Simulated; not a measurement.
# How long does CCSDT(Q) take for GaBHCl?

GaBHCl has 4 atoms, and is taken here with a charge of +1 and with spin multiplicity 2. A run at the CCSDT(Q)/cc-pVDZ level (64 basis functions) took 99 s, on 1 thread of an Arm Neoverse V1. Every run below took under five minutes.

Neighbour distances: Ga–Cl 2.15 Å, Ga–B 2.04 Å, Ga–H 1.55 Å. Single points, run with an electronic-structure code. Settings: cc-pVDZ (64 functions). Each one ran with 1 thread of an Arm Neoverse V1.

| Method | Energy (hartree) | Correlation energy (hartree) | Wall time | Notes |
| --- | --- | --- | --- | --- |
| PBE | −2409.52634 | – | 14 s | unrestricted |
| r²SCAN | −2409.99127 | – | 21 s | unrestricted |
| HF | −2407.62080 | – | 2.9 s | unrestricted |
| B3LYP | −2410.11807 | – | 4.8 s | unrestricted |
| PBE0 | −2409.60892 | – | 4.9 s | unrestricted |
| ωB97M-V | −2409.91229 | – | 21 s | unrestricted |
| B2PLYP | −2409.46057 | – | 11 s | 20 frozen orbitals; unrestricted |
| MP2 | −2407.85697 | −0.23617 | 4.9 s | 15 frozen orbitals; unrestricted |
| RPA@PBE | −2407.99975 | −0.43223 | 21 s | 20 frozen orbitals; unrestricted |
| MRCISD+Q(9,9) | −2407.87978 | – | 32 s | frozen core; restricted open-shell |
| CCSD(T) | −2407.88210 | −0.26130 | 22 s | 20 frozen orbitals; unrestricted |
| CCSDT(Q) | −2407.88410 | −0.26329 | 99 s | 20 frozen orbitals; unrestricted |

No ratio to PBE is drawn for the higher levels, because of different settings or searches for a lower state. CCSDT(Q) lies 2.00 millihartree below CCSD(T).

The CCSDT(Q) run was launched with `dft run in.yaml --threads 1 --pin off --events-out ev --progress --plain --max-ram 2393MiB`.

Times are wall-clock times, each measured once on a shared host, where other jobs can slow it. The times of the program are those of a development build of December 2026. Unless noted, its times include a search for a lower state from other starts. The results hold for the settings shown, and need not be converged.
